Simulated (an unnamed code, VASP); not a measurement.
# BeCu2O2 at 2 levels of theory: results, times and hardware

The system is a crystal of composition BeCu2O2. A relaxation of cell and atoms at the r²SCAN+rVV10 level (10 atoms, 6×6×6 k mesh) took 71 s in the unnamed code, on 4 threads of an Arm Neoverse V1.

Starting cell: 10 atoms, space group I4/mcm, edges of 5.277 Å, angles of 99.3°, 99.3° and 132.7°, 9.89 Å³ per atom. Relaxation of cell and atoms, run with the unnamed code. Further output: fields on a grid. Settings: plane waves to 500 eV with PAW; a 6×6×6 k mesh; no spin polarisation. r²SCAN+rVV10 took 71 s on 4 threads of an Arm Neoverse V1. Result: relaxed volume 10.02 Å³/atom, no gap.

The cell is the same as at the start above. Single point with forces and stress, computed with VASP 6.6.1. Settings: plane waves to 600 eV with PAW (Be, Cu, O); a 6×6×6 k mesh; no spin polarisation; PBEsol. Result: no gap, pressure 0.4 GPa, largest force 0.013 eV/Å.

The r²SCAN+rVV10 run was launched with `dft run input.yaml --threads 4 --pin off --max-ram 4608MiB --backend cpu --events-out ev --progress --plain --runs-dir out`.

Times are wall-clock times, each measured once on a host shared with other jobs, which makes it rough. The unnamed code was a development build of December 2026, and later builds may differ in speed. Results belong to these settings; their convergence is not shown here.
